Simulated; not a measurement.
# Si2H3S at 6 levels of theory: results, times and hardware

Si2H3S has 6 atoms, and is taken here with a charge of +1 and with spin multiplicity 1. A run at the CCSD(T)/def2-TZVPP level (168 basis functions) finished in 21 s, on 2 threads of an Arm Neoverse V1. Every run below took under a minute.

Neighbour distances: Si–S 2.20 to 2.44 Å, Si–Si 2.23 Å, S–H 1.35 Å, Si–H 1.48 to 1.76 Å. Single points, run with an electronic-structure code. Settings: def2-TZVPP (168 functions). Each run used 2 threads of an Arm Neoverse V1.
- PBE-D4: 1.9 s; energy −978.23623 hartree
- r²SCAN-D4: 4.7 s; energy −978.61083 hartree
- B3LYP-D4: 3.5 s; energy −978.75721 hartree
- PBE0-D4: 3.9 s; energy −978.31512 hartree, HOMO–LUMO gap 5.06 eV
- ωB97M-V: 11 s; energy −978.62721 hartree
- CCSD(T) (15 frozen orbitals): 21 s; energy −977.31909 hartree, correlation energy −0.45935 hartree

On like hardware and at like settings, r²SCAN-D4 took about 2.5 times as long as PBE-D4, ωB97M-V about 5.7 times and CCSD(T) about 11 times.

The CCSD(T) run was launched with `dft run in.yaml --threads 2 --pin off --events-out ev --progress --plain --max-ram 4352MiB`.

Each time is the wall time of a single run on a shared host, where other jobs can slow it. The program was a development build of December 2026, and later builds may differ in speed. Unless noted, its times include a search for a lower state from other starts. The results hold for the settings shown, and need not be converged.
